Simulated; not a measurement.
# The cost of calculations on C2H10AlGaSi

C2H10AlGaSi (SMILES C[CH]([GaH2])[SiH2][AlH2]) has 15 atoms, and is taken here as neutral and with spin multiplicity 1. A run at the CCSD(T)/def2-SVP level (146 basis functions) needed 22 s, on 4 threads of an Arm Neoverse V1.

Neighbour distances include: Ga–C 1.97 Å, Al–Si 2.46 Å, Si–C 1.89 Å, C–C 1.53 Å. Single points, run with an electronic-structure code. Each one ran with 4 threads of an Arm Neoverse V1.

| Method | Basis | Energy (hartree) | Correlation energy (hartree) | HOMO–LUMO gap (eV) | Dipole (D) | Wall time | Notes |
| --- | --- | --- | --- | --- | --- | --- | --- |
| LDA | def2-TZVPP (334 functions) | −2532.95643 | – | 2.88 | – | 2.8 s |  |
| BLYP-D4 | def2-TZVPP (334 functions) | −2539.04160 | – | 3.01 | – | 4.7 s |  |
| B97M-V | def2-TZVPP (334 functions) | −2538.52074 | – | 3.35 | – | 20 s |  |
| r²SCAN-D4 | def2-TZVPP (334 functions) | −2538.89212 | – | 3.46 | 1.13 | 11 s | also forces |
| HSE06-D4 | def2-TZVPP (334 functions) | −2538.40504 | – | 4.05 | – | 8.5 s |  |
| PBE0-D4 | def2-TZVPP (334 functions) | −2538.42495 | – | 4.80 | – | 8.0 s |  |
| r²SCANh-D4 | def2-TZVPP (334 functions) | −2538.87604 | – | 4.11 | – | 13 s |  |
| B2PLYP | def2-TZVPP (334 functions) | −2538.31753 | – | – | – | 14 s | 21 frozen orbitals |
| MP2 | def2-TZVPP (334 functions) | −2536.45946 | −0.79687 | – | – | 9.5 s | 21 frozen orbitals |
| RPA@PBE | def2-TZVPP (334 functions) | −2536.99136 | −1.41079 | – | – | 13 s | 21 frozen orbitals |
| CCSD(T) | def2-SVP (146 functions) | −2535.90299 | −0.76037 | – | – | 22 s | 21 frozen orbitals |

On like hardware and at like settings, B2PLYP/def2-TZVPP took about 5.1 times as long as LDA/def2-TZVPP, MP2/def2-TZVPP about 3.4 times and RPA@PBE/def2-TZVPP about 4.5 times. No ratio to LDA/def2-TZVPP is drawn for r²SCAN-D4/def2-TZVPP or CCSD(T)/def2-SVP, since the runs differ in settings.

The CCSD(T)/def2-SVP run was launched with `dft run in.yaml --threads 4 --pin off --events-out ev --progress --plain --max-ram 10444MiB`.

Each time is the wall time of a single run on a host shared with other jobs, which makes it rough. The program was a development build of December 2026, and later builds may differ in speed. Unless noted, its times include a search for a lower state from other starts. Results belong to these settings; their convergence is not shown here.
